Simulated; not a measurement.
BHO2 at 2 levels of theory: results, times and hardware

BHO2 has 4 atoms, and is taken here as neutral and with spin multiplicity 3, which need not be its ground state. A geometry optimisation at the PBE0/def2-TZVP level (99 basis functions) took 29 s, on 1 thread of an Intel Xeon Platinum 8259CL (Cascade Lake). Every run below took under a minute.

Neighbour distances at the start: O–O 1.31 Å, B–O 1.35 Å, B–H 1.16 Å. Geometry optimisation, computed with an electronic-structure code. Settings: def2-TZVP (99 functions); unrestricted. PBE0 took 29 s on 1 thread of an Intel Xeon Platinum 8259CL (Cascade Lake). Result: energy −175.57616 hartree, dipole 1.18 D.

Another geometry was used too. Neighbour distances: O–O 1.26 Å, B–O 1.19 Å, B–H 1.14 Å. Single point, run with an electronic-structure code. Settings: def2-SVP (47 functions); unrestricted; no search from other starts. r²SCAN-D4 took 14 s on 1 thread of an Arm Neoverse V1. Result: energy −175.36170 hartree.

The PBE0/def2-TZVP run was launched with:
    dft run in.yaml --threads 1 --pin off --events-out ev --progress --plain --max-ram 2176MiB

Each time is the wall time of a single run on a host shared with other jobs, which makes it rough. The times of the program are those of a development build of December 2026. Unless noted, its times include a search for a lower state from other starts. Results belong to these settings; their convergence is not shown here.
